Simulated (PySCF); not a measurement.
# What ωB97X and B3LYP cost for C4H12AlClO

C4H12AlClO (SMILES C[CH2][Al-]([OH2+])([Cl])[CH2]C) has 19 atoms, and is taken here as neutral and with spin multiplicity 1. A run at the B3LYP/ma-def2-SVP level (194 basis functions) needed 12 s in PySCF, on 1 thread of an Arm Neoverse V1. Every run below took under a minute.

Neighbour distances include: Al–Cl 2.19 Å, Al–O 2.03 Å, Al–C 1.96 to 1.97 Å, C–C 1.53 Å. Single points, computed with PySCF 2.14.0 (with in-house routines). Settings: ma-def2-SVP (194 functions); density fitting. Each one ran with 1 thread of an Arm Neoverse V1.

| Method | Energy (hartree) | HOMO–LUMO gap (eV) | Dipole (D) | Wall time |
| --- | --- | --- | --- | --- |
| B3LYP | −937.27433 | 5.60 | 3.80 | 12 s |
| ωB97X-D3(BJ) | −937.39229 | 9.86 | 3.88 | 15 s |

Times are wall-clock times, each measured once on a shared host, where other jobs can slow it. Results belong to these settings; their convergence is not shown here.
